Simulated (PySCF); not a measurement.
# Timings for C4H12AlN: PW91 and PBE0

C4H12AlN (SMILES CC=C[CH2][AlH2-][NH3+]) has 18 atoms, and is taken here as neutral and with spin multiplicity 1. A TDDFT calculation at the PBE0/def2-SVPD level (220 basis functions) needed 34 s in PySCF, on 1 thread of an Intel Xeon Platinum 8488C (Sapphire Rapids). Every run below took under a minute.

Neighbour distances include: Al–N 2.06 Å, Al–C 2.04 Å, C–C 1.33 to 1.50 Å, Al–H 1.56 Å. TDDFT calculations with polarisability, run with PySCF 2.14.0 (with in-house routines). Settings: def2-SVPD (220 functions); density fitting. Each one ran with 1 thread of an Intel Xeon Platinum 8488C (Sapphire Rapids).
- PW91 (6 singlets; also fields on a grid): 45 s; lowest singlet excitation 4.26 eV, HOMO–LUMO gap 4.21 eV
- PBE0 (6 singlets and 2 triplets): 34 s; lowest singlet excitation 5.15 eV, HOMO–LUMO gap 6.12 eV

No ratio is drawn from the two times, since the runs differ in settings.

Each time is the wall time of a single run on a host shared with other jobs, which makes it rough. Results belong to these settings; their convergence is not shown here.
